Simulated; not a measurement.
What PBE and CCSD(T) cost for CH7FGeSi

CH7FGeSi (SMILES [F][GeH2][CH2][SiH3]) has 11 atoms, and is taken here as neutral and with spin multiplicity 1. A run at the CCSD(T)/def2-TZVPP level (250 basis functions) finished in 44 s, on 4 threads of an Intel Xeon 6975P-C (Granite Rapids). Every run below took under a minute.

Neighbour distances include: Ge–F 1.75 Å, Ge–C 1.94 Å, Si–C 1.88 Å, Ge–H 1.54 Å. Single points, run with an electronic-structure code. Each one ran with 4 threads of an Intel Xeon 6975P-C (Granite Rapids).

Method     Basis                       Energy (hartree)  Correlation energy (hartree)  HOMO–LUMO gap (eV)  Dipole (D)  Wall time  Notes
PBE-D4     def2-TZVPP (250 functions)  −2508.13771       –                             6.75                2.49        1.4 s      also forces
r²SCAN-D4  def2-TZVPP (250 functions)  −2508.66014       –                             7.42                2.57        2.3 s      also forces
PBE0-D4    def2-TZVPP (250 functions)  −2508.23384       –                             8.92                –           1.9 s
ωB97M-V    def2-TZVPP (250 functions)  −2508.56182       –                             12.81               2.61        6.0 s      also forces
ωB97X-V    def2-TZVPP (250 functions)  −2508.48441       –                             13.28               –           4.0 s
B2PLYP     def2-TZVPP (250 functions)  −2508.17748       –                             –                   –           3.1 s      16 frozen orbitals
MP2        def2-QZVPP (483 functions)  −2506.97915       −1.12509                      –                   –           13 s       16 frozen orbitals
CCSD(T)    def2-TZVPP (250 functions)  −2506.68095       −0.88502                      –                   –           44 s       16 frozen orbitals

At the same numerical settings on the same kind of machine, r²SCAN-D4/def2-TZVPP took about 1.7 times as long as PBE-D4/def2-TZVPP, and ωB97M-V/def2-TZVPP about 4.5 times. No ratio to PBE-D4/def2-TZVPP is drawn for the other higher levels, since the runs differ in settings.

The CCSD(T)/def2-TZVPP run was launched with:
    dft run in.yaml --threads 4 --pin off --events-out ev --progress --plain --max-ram 10444MiB

Times are wall-clock times, each measured once on a shared host, where other jobs can slow it. The program was a development build of December 2026, and later builds may differ in speed. Unless noted, its times include a search for a lower state from other starts. Results belong to these settings; their convergence is not shown here.
